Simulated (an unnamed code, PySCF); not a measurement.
# The cost of calculations on C3H10OSi

C3H10OSi (SMILES CC(C)O[SiH3]) has 15 atoms, and is taken here as neutral and with spin multiplicity 1. A run at the CCSD(T)/def2-TZVPP level (306 basis functions) finished in 17 min in the unnamed code, on 4 threads of an Arm Neoverse V2.

Neighbour distances include: Si–O 1.64 Å, C–O 1.42 Å, C–C 1.51 to 1.52 Å, Si–H 1.48 to 1.49 Å. Single points, computed with the unnamed code. Each one ran with 4 threads of an Arm Neoverse V2.

| Method | Basis | Energy (hartree) | Correlation energy (hartree) | HOMO–LUMO gap (eV) | Dipole (D) | Wall time | Notes |
| --- | --- | --- | --- | --- | --- | --- | --- |
| LDA | def2-TZVPP (306 functions) | −482.31197 | – | 5.93 | – | 1.6 s |  |
| revPBE-D4 | def2-TZVPP (306 functions) | −485.07524 | – | 6.15 | – | 2.7 s |  |
| B97M-V | def2-TZVPP (306 functions) | −485.07931 | – | 6.73 | – | 13 s |  |
| r²SCAN-D4 | def2-TZVPP (306 functions) | −485.03298 | – | 6.86 | 1.23 | 6.5 s | also forces |
| BHLYP-D4 | def2-TZVPP (306 functions) | −485.07298 | – | 10.70 | – | 4.1 s |  |
| HSE06-D4 | def2-TZVPP (306 functions) | −484.80632 | – | 7.66 | – | 4.0 s |  |
| PBE0-D4 | def2-TZVPP (306 functions) | −484.82506 | – | 8.43 | – | 3.9 s |  |
| B2PLYP | def2-TZVPP (306 functions) | −484.88483 | – | – | – | 7.5 s | 9 frozen orbitals |
| MP2 | def2-QZVPP (598 functions) | −484.32290 | −0.95497 | – | – | 41 s | 9 frozen orbitals |
| RPA@PBE | def2-TZVPP (306 functions) | −484.80790 | −1.51860 | – | – | 7.5 s | 9 frozen orbitals |
| CCSD(T) | def2-TZVPP (306 functions) | −484.33395 | −0.98490 | – | – | 17 min | 9 frozen orbitals |

On like hardware and at like settings, B2PLYP/def2-TZVPP took about 4.6 times as long as LDA/def2-TZVPP, RPA@PBE/def2-TZVPP about 4.6 times and CCSD(T)/def2-TZVPP about 610 times. No ratio to LDA/def2-TZVPP is drawn for r²SCAN-D4/def2-TZVPP or MP2/def2-QZVPP, since the runs differ in settings.

Another geometry was used too. Neighbour distances include: Si–O 1.66 Å, C–O 1.42 Å, C–C 1.52 Å, Si–H 1.49 to 1.50 Å. NMR calculations, run with PySCF 2.14.0 (with in-house routines). Settings: pcSseg-1 (142 functions); density fitting. Each one ran with 1 thread of an Arm Neoverse N1.

| Method | Mean C shielding (ppm) | Mean H shielding (ppm) | HOMO–LUMO gap (eV) |
| --- | --- | --- | --- |
| PBE | 137.6 | 28.59 | 6.19 |
| PBE0 | 143.5 | 28.74 | 8.58 |

The CCSD(T)/def2-TZVPP run was launched with `dft run in.yaml --threads 4 --pin off --events-out ev --progress --plain --max-ram 10444MiB`.

Each time is the wall time of a single run on a host shared with other jobs, which makes it rough. The times of the unnamed code are those of a development build of December 2026. Unless noted, its times include a search for a lower state from other starts. Results belong to these settings; their convergence is not shown here.
